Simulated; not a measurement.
How long does CCSD(T) take for CHB2Se?

CHB2Se (SMILES C#[B-]B=[Se]) has 5 atoms, and is taken here with a charge of −1 and with spin multiplicity 1. A run at the CCSD(T)/def2-SVPD level (109 basis functions) took 8.1 s, on 2 threads of an Intel Xeon Platinum 8488C (Sapphire Rapids). Every run below took under ten seconds.

Neighbour distances: B–Se 1.80 Å, B–C 1.34 Å, B–B 1.59 Å, C–H 1.08 Å. Single points, run with an electronic-structure code. Hardware for each run: 2 threads of an Intel Xeon Platinum 8488C (Sapphire Rapids).

Method   Basis                        Energy (hartree)  Correlation energy (hartree)  HOMO–LUMO gap (eV)  Wall time  Notes
PBE0     def2-TZVPD (177 functions)   −2489.58580       –                             4.36                3.0 s      also forces
MP2      def2-TZVPPD (185 functions)  −2488.29342       −0.63118                      –                   9.0 s      12 frozen orbitals
CCSD(T)  def2-SVPD (109 functions)    −2487.86649       −0.59455                      –                   8.1 s      12 frozen orbitals

No ratio to PBE0/def2-TZVPD is drawn for MP2/def2-TZVPPD or CCSD(T)/def2-SVPD, since the runs differ in settings.

Another geometry was used too. Neighbour distances: B–Se 1.80 Å, B–C 1.34 Å, B–B 1.52 Å, C–H 1.07 Å. Single point, run with an electronic-structure code. Settings: def2-SVPD (109 functions); no search from other starts. r²SCAN-D4 took 1.2 s on 2 threads of an Intel Xeon Platinum 8488C (Sapphire Rapids). Result: energy −2489.54657 hartree.

The CCSD(T)/def2-SVPD run was launched with:
    dft run input.yaml --threads 2 --pin off --max-ram 4350MiB --events-out events.jsonl --progress --plain --runs-dir runs

Times are wall-clock times, each measured once on a host shared with other jobs, which makes it rough. The times of the program are those of a development build of December 2026. Unless noted, its times include a search for a lower state from other starts. Results belong to these settings; their convergence is not shown here.
